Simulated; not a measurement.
# Sn5SiN8 at 4 levels of theory: results, times and hardware

The system is a crystal of composition Sn5SiN8. A run at the HSE06 level (14 atoms, 2×4×2 k mesh) finished in 56 s, on one NVIDIA H100 GPU and 2 threads of an AMD EPYC 7R13 (Zen 3). Every run below took under five minutes.

Cell: 14 atoms, space group Pm, edges of 8.482, 3.338 and 8.632 Å, angles of 90°, 119° and 90°, 15.27 Å³ per atom. Single points with forces, stress and bands on a path, computed with an electronic-structure code. Settings: no spin polarisation. Hardware for each run: one NVIDIA H100 GPU and 2 threads of an AMD EPYC 7R13 (Zen 3).

| Method | Basis | k mesh | Gap (eV) | Pressure (GPa) | Largest force (eV/Å) | Wall time | Notes |
| --- | --- | --- | --- | --- | --- | --- | --- |
| PBE | PAW, 420 eV | 4×8×4 | 0.57 | 4.4 | 0.189 | 11 s | also fields on a grid |
| r²SCAN | PAW, 500 eV | 4×8×4 | 0.93 | 0.0 | 0.002 | 9.8 s |  |
| HSE06 | PAW, 420 eV | 2×4×2 | 1.78 | −1.6 | 0.178 | 56 s |  |
| PBE0 | PAW, 420 eV | 2×4×2 | 2.48 | −1.7 | 0.183 | 49 s |  |

No ratio to PBE is drawn for r²SCAN, HSE06 or PBE0, since the runs differ in settings.

Starting cell: 14 atoms, space group Pm, edges of 8.770, 3.367 and 8.551 Å, angles of 90°, 119.7° and 90°, 15.67 Å³ per atom. Relaxation of cell and atoms, run with an electronic-structure code. Settings: plane waves to 500 eV with PAW; a 4×8×4 k mesh; no spin polarisation. r²SCAN took 61 s on one NVIDIA H100 GPU and 2 threads of an AMD EPYC 7R13 (Zen 3). Result: relaxed volume 15.27 Å³/atom, gap 0.93 eV.

Times are wall-clock times, each measured once on a shared host, where other jobs can slow it. Other jobs may have used the GPU too. The program was a development build of December 2026, and later builds may differ in speed. Gaps are read on the k mesh, which can miss the band edges. Results belong to these settings; their convergence is not shown here.
